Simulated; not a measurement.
# The cost of calculations on NaSb

The system is a crystal of composition NaSb. A relaxation of cell and atoms at the r²SCAN level (4 atoms, 4×4×4 k mesh) finished in 60 s, on 1 thread of a virtual AMD Turin (Zen 5). Every run below took under five minutes.

Starting cell: 4 atoms, space group P4/nmm, edges of 4.585, 4.585 and 5.794 Å, angles of 90°, 30.45 Å³ per atom. Relaxations of cell and atoms, run with an electronic-structure code. Settings: a 4×4×4 k mesh; no spin polarisation.
- PBE (plane waves to 420 eV with PAW): 20 s on 1 thread of an Intel Xeon 6975P-C (Granite Rapids); relaxed volume 26.16 Å³/atom, no gap
- r²SCAN (plane waves to 500 eV with PAW): 60 s on 1 thread of a virtual AMD Turin (Zen 5); relaxed volume 25.53 Å³/atom, no gap

No ratio is drawn from the two times, since the runs differ in hardware and settings.

The r²SCAN run was launched with `dft run input.yaml --threads 1 --pin off --max-ram 3072MiB --backend cpu --events-out ev --progress --plain --runs-dir out`.

Times are wall-clock times, each measured once on a shared host, where other jobs can slow it. The program was a development build of December 2026, and later builds may differ in speed. The results hold for the settings shown, and need not be converged.
